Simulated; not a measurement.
# What r²SCAN and PBE0 cost for AlN2H5F

AlN2H5F (SMILES [NH2][Al]([NH3+])[F]) has 9 atoms, and is taken here with a charge of +1 and with spin multiplicity 3, which need not be its ground state. A run at the PBE0/def2-TZVPD level (202 basis functions) needed 6.9 s, on 2 threads of an Arm Neoverse V2. Every run below took under ten seconds.

Neighbour distances: Al–F 1.64 Å, Al–N 1.73 to 1.97 Å, N–H 1.01 to 1.02 Å. Single point, run with an electronic-structure code. Settings: def2-TZVPD (202 functions); unrestricted. PBE0 took 6.9 s on 2 threads of an Arm Neoverse V2. Result: energy −454.26455 hartree.

Another geometry was used too. Neighbour distances: Al–F 1.63 Å, Al–N 1.74 to 1.99 Å, N–H 1.01 to 1.03 Å. Single point, computed with an electronic-structure code. Settings: def2-SVP (85 functions); unrestricted; no search from other starts. r²SCAN-D4 took 1.8 s on 2 threads of an Arm Neoverse V2. Result: energy −454.12512 hartree.

The PBE0/def2-TZVPD run was launched with `dft run input.yaml --threads 2 --pin off --max-ram 4350MiB --events-out events.jsonl --progress --plain --runs-dir runs`.

Each time is the wall time of a single run on a shared host, where other jobs can slow it. The program was a development build of December 2026, and later builds may differ in speed. Unless noted, its times include a search for a lower state from other starts. Results belong to these settings; their convergence is not shown here.
